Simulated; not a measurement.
# AlNHOBr: results and run times by method

AlNHOBr has 5 atoms, and is taken here as neutral and with spin multiplicity 1. A run at the r²SCAN-D4/def2-SVP level (83 basis functions) finished in 1.6 s, on 1 thread of an Intel Xeon Platinum 8488C (Sapphire Rapids). Every run below took under ten seconds.

Neighbour distances include: Al–Br 2.25 Å, Al–O 1.83 Å, Al–N 1.71 Å, N–O 1.63 Å. Single points, computed with an electronic-structure code. Each run used 1 thread of an Intel Xeon Platinum 8488C (Sapphire Rapids).
- r²SCAN-D4 (def2-SVP, 83 functions; no search from other starts): 1.6 s; energy −2946.51264 hartree
- HF (STO-3G, 38 functions): 0.32 s; energy −2911.77837 hartree

No cost ratio is given, since the runs differ in settings.

The r²SCAN-D4/def2-SVP run was launched with `dft run input.yaml --threads 1 --pin off --max-ram 2610MiB --events-out events.jsonl --progress --plain --runs-dir runs`.

Each time is the wall time of a single run on a shared host, where other jobs can slow it. The program was a development build of December 2026, and later builds may differ in speed. Unless noted, its times include a search for a lower state from other starts. Results belong to these settings; their convergence is not shown here.
